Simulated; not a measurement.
# How long does CCSD(T) take for GaSnSiH2F?

GaSnSiH2F (SMILES [F][Ga+][Sn-]=[SiH2]) has 6 atoms, and is taken here as neutral and with spin multiplicity 1. A run at the CCSD(T)/def2-SVP level (100 basis functions) took 11 s, on 1 thread of an Intel Xeon 6975P-C (Granite Rapids). Every run below took under a minute.

Neighbour distances: Ga–Sn 2.63 Å, Sn–Si 2.51 Å, Ga–F 1.76 Å, Si–H 1.50 Å. Single points, run with an electronic-structure code. Settings: core potential. Each run used 1 thread of an Intel Xeon 6975P-C (Granite Rapids).
- PBE0 (def2-TZVPD, 211 functions; also forces): 9.9 s; energy −2529.32559 hartree, HOMO–LUMO gap 3.54 eV, dipole 2.05 D
- MP2 (def2-TZVPP, 199 functions; 19 frozen orbitals): 7.2 s; energy −2527.12039 hartree, correlation energy −0.90852 hartree
- CCSD(T) (def2-SVP, 100 functions; 19 frozen orbitals): 11 s; energy −2526.35819 hartree, correlation energy −0.63275 hartree

No ratio to PBE0/def2-TZVPD is drawn for MP2/def2-TZVPP or CCSD(T)/def2-SVP, since the runs differ in settings.

Another geometry was used too. Neighbour distances: Ga–Sn 2.60 Å, Sn–Si 2.43 Å, Ga–F 1.78 Å, Si–H 1.47 Å. Single point, run with an electronic-structure code. Settings: def2-SVP (100 functions); no search from other starts; core potential. r²SCAN-D4 took 1.8 s on 1 thread of an Intel Xeon 6975P-C (Granite Rapids). Result: energy −2529.30465 hartree, HOMO–LUMO gap 1.91 eV.

The CCSD(T)/def2-SVP run was launched with `dft run input.yaml --threads 1 --pin off --max-ram 2610MiB --events-out events.jsonl --progress --plain --runs-dir runs`.

Times are wall-clock times, each measured once on a host shared with other jobs, which makes it rough. The times of the program are those of a development build of December 2026. Unless noted, its times include a search for a lower state from other starts. The results hold for the settings shown, and need not be converged.
